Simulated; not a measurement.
# GeSi2H2O: results and run times by method

GeSi2H2O (SMILES O1[SiH]2[Ge][SiH]12) has 6 atoms, and is taken here as neutral and with spin multiplicity 1. A run at the CCSD(T)/def2-TZVP level (165 basis functions) took 44 s, on 2 threads of an Intel Xeon Platinum 8259CL (Cascade Lake). Every run below took under a minute.

Neighbour distances: Ge–Si 2.34 Å, Si–Si 2.34 Å, Si–O 1.72 Å, Si–H 1.50 Å. Single points, run with an electronic-structure code. Hardware for each run: 2 threads of an Intel Xeon Platinum 8259CL (Cascade Lake).
- PBE0 (def2-TZVPD, 198 functions; also forces): 9.6 s; energy −2731.89194 hartree, HOMO–LUMO gap 3.46 eV, dipole 0.48 D
- CCSD(T) (def2-TZVP, 165 functions; 20 frozen orbitals): 44 s; energy −2730.04145 hartree, correlation energy −0.74674 hartree

No cost ratio is given, since the runs differ in settings.

Another geometry was used too. Neighbour distances: Ge–Si 2.31 Å, Si–Si 2.59 Å, Si–O 1.67 Å, Si–H 1.47 Å. Single point, run with an electronic-structure code. Settings: def2-SVP (92 functions); no search from other starts. r²SCAN-D4 took 1.9 s on 2 threads of an Intel Xeon Platinum 8259CL (Cascade Lake). Result: energy −2731.79039 hartree, HOMO–LUMO gap 1.23 eV.

The CCSD(T)/def2-TZVP run was launched with `dft run input.yaml --threads 2 --pin off --max-ram 4350MiB --events-out events.jsonl --progress --plain --runs-dir runs`.

Times are wall-clock times, each measured once on a shared host, where other jobs can slow it. The program was a development build of December 2026, and later builds may differ in speed. Unless noted, its times include a search for a lower state from other starts. Results belong to these settings; their convergence is not shown here.
